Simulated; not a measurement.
# Timings for V5Si3: PBE and r²SCAN

The system is a crystal of composition V5Si3. A relaxation of cell and atoms at the r²SCAN level (16 atoms, 8×8×8 k mesh) finished in 2.1 min, on 4 threads of an Arm Neoverse V1. Every run below took under five minutes.

Starting cell: 16 atoms, space group I4/mcm, edges of 7.022 Å, angles of 96.4°, 96.4° and 140.9°, 12.86 Å³ per atom. Relaxations of cell and atoms, run with an electronic-structure code. Settings: an 8×8×8 k mesh; no spin polarisation. Each one ran with 4 threads of an Arm Neoverse V1.

| Method | Basis | Relaxed volume (Å³/atom) | Gap (eV) | Wall time |
| --- | --- | --- | --- | --- |
| PBE | PAW, 420 eV | 13.05 | none | 1.7 min |
| r²SCAN | PAW, 500 eV | 12.83 | none | 2.1 min |

No cost ratio is given, since the runs differ in settings.

The r²SCAN run was launched with `dft run input.yaml --threads 4 --pin off --max-ram 8192MiB --backend cpu --events-out ev --progress --plain --runs-dir out`.

Each time is the wall time of a single run on a shared host, where other jobs can slow it. The times of the program are those of a development build of December 2026. Results belong to these settings; their convergence is not shown here.
